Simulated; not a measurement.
# C3H7Cl at 11 levels of theory: results, times and hardware

C3H7Cl (SMILES C=C.CCl) has 11 atoms, and is taken here as neutral and with spin multiplicity 1. A run at the CCSD(T)/def2-TZVPPD level (281 basis functions) needed 3.3 min, on 4 threads of an Arm Neoverse V1. Every run below took under five minutes.

Neighbour distances: C–Cl 1.78 Å, C–C 1.32 Å, C–H 1.08 to 1.09 Å. No bond of normal length joins C2H4 and CH3Cl, which come within 3.27 Å. Single points, run with an electronic-structure code. Hardware for each run: 4 threads of an Arm Neoverse V1.

| Method | Basis | Energy (hartree) | Correlation energy (hartree) | HOMO–LUMO gap (eV) | Wall time | Notes |
| --- | --- | --- | --- | --- | --- | --- |
| PBE-D4 | def2-TZVPPD (281 functions) | −578.40024 | – | – | 2.3 s |  |
| revPBE-D4 | def2-TZVPPD (281 functions) | −578.65684 | – | – | 2.3 s |  |
| B97M-V | def2-TZVPPD (281 functions) | −578.63810 | – | – | 11 s |  |
| r²SCAN-D4 | def2-TZVPPD (281 functions) | −578.64638 | – | – | 5.0 s |  |
| HF | STO-3G (31 functions) | −570.79594 | – | – | 0.10 s |  |
| B3LYP-D4 | def2-TZVPPD (281 functions) | −578.79348 | – | – | 3.3 s |  |
| HSE06-D4 | def2-TZVPPD (281 functions) | −578.44034 | – | – | 3.1 s |  |
| PBE0-D4 | def2-TZVPPD (281 functions) | −578.45613 | – | 7.91 | 3.2 s |  |
| B2PLYP | def2-TZVPPD (281 functions) | −578.51229 | – | – | 6.5 s | 8 frozen orbitals |
| MP2 | def2-QZVPPD (499 functions) | −577.98873 | −0.76291 | – | 30 s | 8 frozen orbitals |
| CCSD(T) | def2-TZVPPD (281 functions) | −578.00759 | −0.79958 | – | 3.3 min | 8 frozen orbitals |

At the same numerical settings on the same kind of machine, PBE0-D4/def2-TZVPPD took about 1.4 times as long as PBE-D4/def2-TZVPPD, B2PLYP/def2-TZVPPD about 2.9 times and CCSD(T)/def2-TZVPPD about 87 times. No ratio to PBE-D4/def2-TZVPPD is drawn for MP2/def2-QZVPPD, since the runs differ in settings.

The CCSD(T)/def2-TZVPPD run was launched with `dft run in.yaml --threads 4 --pin off --events-out ev --progress --plain --max-ram 9574MiB`.

Each time is the wall time of a single run on a host shared with other jobs, which makes it rough. The program was a development build of December 2026, and later builds may differ in speed. Unless noted, its times include a search for a lower state from other starts. The results hold for the settings shown, and need not be converged.
